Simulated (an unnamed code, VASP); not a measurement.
# InBi2Sb3: results and run times by method

The system is a crystal of composition InBi2Sb3. A relaxation of cell and atoms at the r²SCAN+rVV10 level (6 atoms, 6×6×2 k mesh) took 72 min in VASP, with 1 MPI rank on an Intel Xeon.

Starting cell: 6 atoms, space group P-3m1, edges of 4.441, 4.441 and 10.499 Å, angles of 90°, 90° and 120°, 29.89 Å³ per atom. Relaxation of cell and atoms, run with VASP 6.6.1. Settings: plane waves to 550 eV with PAW (Bi_d, In_d, Sb); a 6×6×2 k mesh; no spin polarisation. r²SCAN+rVV10 took 72 min with 1 MPI rank on an Intel Xeon. Result: relaxed volume 30.35 Å³/atom, no gap.

The time of r²SCAN+rVV10 includes a first relaxation with PBE, which took 20 min.

Starting cell: 6 atoms, space group P1, edges of 4.478, 4.436 and 10.433 Å, angles of 90.6°, 89.6° and 121.4°, 29.49 Å³ per atom. Relaxation of cell and atoms, run with the unnamed code. Settings: plane waves to 420 eV with PAW; a 6×6×2 k mesh; no spin polarisation; PBEsol. Result: relaxed volume 29.90 Å³/atom, no gap.

Each step of the r²SCAN+rVV10 run was launched with `mpirun -np 1 vasp_std > vasp.out`.

Times are wall-clock times, each measured once on a shared host, where other jobs can slow it. The results hold for the settings shown, and need not be converged.
